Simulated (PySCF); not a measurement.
# The cost of calculations on C6H11BO2

C6H11BO2 (SMILES CC(C)C1=[O+][BH2-]OC=C1) has 20 atoms, and is taken here as neutral and with spin multiplicity 1. An NMR calculation at the PBE0/pcSseg-1 level (208 basis functions) finished in 1.7 min in PySCF, on 1 thread of an Intel Xeon at 2.5 GHz.

Neighbour distances include: C–O 1.27 Å, B–O 1.53 Å, C–C 1.39 to 1.53 Å, C–H 1.09 to 1.10 Å. NMR calculations, computed with PySCF 2.14.0 (with in-house routines). Settings: pcSseg-1 (208 functions); density fitting. Each one ran with 1 thread of an Intel Xeon at 2.5 GHz.
- PBE0 (continuum solvent, chloroform): 1.7 min; mean C shielding 87.3 ppm, mean H shielding 28.48 ppm, HOMO–LUMO gap 5.13 eV
- mPW1PW91: 1.7 min; mean C shielding 87.1 ppm, mean H shielding 28.61 ppm, HOMO–LUMO gap 4.95 eV

No ratio is drawn from the two times, since the runs differ in settings.

Times are wall-clock times, each measured once on a shared host, where other jobs can slow it. Results belong to these settings; their convergence is not shown here.
